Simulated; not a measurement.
# C4H11AlO at 4 levels of theory: results, times and hardware

C4H11AlO has 17 atoms, and is taken here with a charge of +1 and with spin multiplicity 2. A run at the CCSD(T)/def2-SVP level (143 basis functions) needed 2.0 min, on 4 threads of an Arm Neoverse V2, building on an earlier run. Every run below took under five minutes.

Neighbour distances include: Al–O 1.69 Å, Al–C 1.95 Å, C–O 1.39 Å, C–C 1.52 Å. Single points, run with an electronic-structure code. Settings: unrestricted; no search from other starts. Hardware for each run: 4 threads of an Arm Neoverse V2.
- PBE-D4 (def2-TZVP, 258 functions; started from an earlier run): 5.5 s; energy −476.10623 hartree
- HF (def2-TZVP, 258 functions; started from an earlier run): 12 s; energy −474.50055 hartree
- PBE0-D4 (def2-TZVP, 258 functions): 9.5 s; energy −476.14343 hartree
- CCSD(T) (def2-SVP, 143 functions; 10 frozen orbitals; started from an earlier run): 2.0 min; energy −475.05190 hartree, correlation energy −0.90087 hartree

No ratio to PBE-D4/def2-TZVP is drawn for PBE0-D4/def2-TZVP or CCSD(T)/def2-SVP, since the runs differ in settings. The T1 diagnostic reaches 0.062, so coupled cluster is less dependable here than usual.

The CCSD(T)/def2-SVP run was launched with `dft run in.yaml --threads 4 --pin off --events-out ev --progress --plain --max-ram 4787MiB`.

Times are wall-clock times, each measured once on a shared host, where other jobs can slow it. The times of the program are those of a development build of December 2026. The results hold for the settings shown, and need not be converged.
